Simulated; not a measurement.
CH5SeSi at 3 levels of theory: results, times and hardware

CH5SeSi (SMILES C[Se+]=[SiH2]) has 8 atoms, and is taken here with a charge of +1 and with spin multiplicity 1. A run at the CCSD(T)/def2-TZVP level (146 basis functions) finished in 24 s, on 2 threads of an Arm Neoverse V1. Every run below took under a minute.

Neighbour distances: Si–Se 2.16 Å, C–Se 1.97 Å, Si–H 1.48 Å, C–H 1.10 Å. Single points, computed with an electronic-structure code. Each run used 2 threads of an Arm Neoverse V1.

Method   Basis                       Energy (hartree)  Correlation energy (hartree)  HOMO–LUMO gap (eV)  Wall time  Notes
PBE0     def2-TZVPD (182 functions)  −2731.44326       –                             5.03                5.4 s      also forces
CCSD(T)  def2-TZVP (146 functions)   −2729.91580       −0.59550                      –                   24 s       15 frozen orbitals

No ratio is drawn from the two times, since the runs differ in settings.

Another geometry was used too. Neighbour distances: Si–Se 2.19 Å, C–Se 1.98 Å, Si–H 1.45 to 1.46 Å, C–H 1.09 Å. Single point, run with an electronic-structure code. Settings: def2-SVP (89 functions); no search from other starts. r²SCAN-D4 took 1.4 s on 2 threads of an Arm Neoverse V1. Result: energy −2731.39839 hartree.

The CCSD(T)/def2-TZVP run was launched with:
    dft run input.yaml --threads 2 --pin off --max-ram 4350MiB --events-out events.jsonl --progress --plain --runs-dir runs

Each time is the wall time of a single run on a host shared with other jobs, which makes it rough. The program was a development build of December 2026, and later builds may differ in speed. Unless noted, its times include a search for a lower state from other starts. The results hold for the settings shown, and need not be converged.
